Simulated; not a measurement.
# The cost of calculations on B2SiH4F

B2SiH4F (SMILES B[B][SiH2]F) has 8 atoms, and is taken here as neutral and with spin multiplicity 2. A run at the r²SCAN-D4/def2-SVP level (80 basis functions) needed 4.2 s, on 1 thread of an Arm Neoverse V1. Every run below took under ten seconds.

Neighbour distances include: Si–F 1.63 Å, B–Si 1.93 Å, B–B 1.54 Å, Si–H 1.47 Å. Single points, computed with an electronic-structure code. Settings: unrestricted. Hardware for each run: 1 thread of an Arm Neoverse V1.
- r²SCAN-D4 (def2-SVP, 80 functions; no search from other starts): 4.2 s; energy −441.05883 hartree
- HF (STO-3G, 28 functions): 0.20 s; energy −434.62047 hartree

No ratio is drawn from the two times, since the runs differ in settings.

The r²SCAN-D4/def2-SVP run was launched with `dft run input.yaml --threads 1 --pin off --max-ram 2610MiB --events-out events.jsonl --progress --plain --runs-dir runs`.

Each time is the wall time of a single run on a shared host, where other jobs can slow it. The times of the program are those of a development build of December 2026. Unless noted, its times include a search for a lower state from other starts. The results hold for the settings shown, and need not be converged.
